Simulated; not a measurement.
# The cost of calculations on CSi4

CSi4 has 5 atoms, and is taken here as neutral and with spin multiplicity 5, which need not be its ground state. A run at the CCSD(T)/def2-TZVPP level (199 basis functions) needed 9.2 min, on 4 threads of an Arm Neoverse V1, building on an earlier run. Every run below took under ten minutes.

Neighbour distances: Si–Si 2.68 to 2.73 Å, Si–C 1.86 to 1.99 Å. Single points, computed with an electronic-structure code. Settings: unrestricted; no search from other starts; started from an earlier run. Hardware for each run: 4 threads of an Arm Neoverse V1.

| Method | Basis | Energy (hartree) | Correlation energy (hartree) | Wall time | Notes |
| --- | --- | --- | --- | --- | --- |
| PBE-D4 | def2-TZVP (179 functions) | −1195.30757 | – | 3.2 s |  |
| r²SCAN-D4 | def2-TZVP (179 functions) | −1195.78992 | – | 9.0 s |  |
| HF | def2-TZVP (179 functions) | −1193.44463 | – | 8.5 s |  |
| B3LYP-D4 | def2-TZVP (179 functions) | −1195.99831 | – | 6.5 s |  |
| PBE0-D4 | def2-TZVP (179 functions) | −1195.39768 | – | 5.5 s |  |
| MP2 | def2-TZVP (179 functions) | −1193.94941 | −0.50476 | 3.8 s | 21 frozen orbitals |
| CCSD(T) | def2-TZVPP (199 functions) | −1194.03528 | −0.59029 | 9.2 min | 21 frozen orbitals |

No ratio to PBE-D4/def2-TZVP is drawn for the higher levels, because of different settings or a start from an earlier run.

The CCSD(T)/def2-TZVPP run was launched with `dft run in.yaml --threads 4 --pin off --events-out ev --progress --plain --max-ram 4787MiB`.

Each time is the wall time of a single run on a host shared with other jobs, which makes it rough. The program was a development build of December 2026, and later builds may differ in speed. Results belong to these settings; their convergence is not shown here.
